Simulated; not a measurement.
Timings for GaAl2H: PBE, CCSDT(Q) and more

GaAl2H has 4 atoms, and is taken here as neutral and with spin multiplicity 3, which need not be its ground state. A run at the CCSDT(Q)/cc-pVDZ level (68 basis functions) needed 49 s, on 1 thread of an Arm Neoverse V2. Every run below took under a minute.

Neighbour distances: Ga–Al 2.57 Å. No bond of normal length joins GaAl2 and H, which come within 1.93 Å. Single points, computed with an electronic-structure code. Settings: cc-pVDZ (68 functions). Hardware for each run: 1 thread of an Arm Neoverse V2.

Method            Energy (hartree)  Correlation energy (hartree)  Dipole (D)  Wall time  Notes
LDA               −2405.08483       –                             –           2.6 s      unrestricted
PBE               −2409.65867       –                             –           5.5 s      unrestricted
r²SCAN            −2410.14330       –                             0.18        9.5 s      unrestricted; also forces
HF                −2407.56679       –                             –           3.2 s      unrestricted
B3LYP             −2410.30657       –                             –           4.3 s      unrestricted
CAM-B3LYP         −2410.32125       –                             –           6.0 s      unrestricted
PBE0              −2409.73625       –                             0.11        5.5 s      unrestricted; also forces
B2PLYP            −2409.55286       –                             –           5.5 s      24 frozen orbitals; unrestricted
RPA@PBE           −2407.86389       −0.33470                      –           8.5 s      24 frozen orbitals; unrestricted
SC-NEVPT2(10,10)  −2407.72862       –                             –           53 s       frozen core; restricted open-shell
CCSD(T)           −2407.77111       −0.20432                      –           16 s       24 frozen orbitals; unrestricted; also forces
CCSDT(Q)          −2407.77447       −0.20768                      –           49 s       24 frozen orbitals; unrestricted

No ratio to PBE is drawn for the higher levels, because of different settings or searches for a lower state. ⟨S²⟩ of the unrestricted determinant reaches 2.17, against 2.00 for a pure spin state. CCSDT(Q) lies 3.36 millihartree below CCSD(T). The T1 diagnostic reaches 0.050, so coupled cluster is less dependable here than usual.

The CCSDT(Q) run was launched with:
    dft run in.yaml --threads 1 --pin off --events-out ev --progress --plain --max-ram 2393MiB

Each time is the wall time of a single run on a shared host, where other jobs can slow it. The program was a development build of December 2026, and later builds may differ in speed. Unless noted, its times include a search for a lower state from other starts. The results hold for the settings shown, and need not be converged.
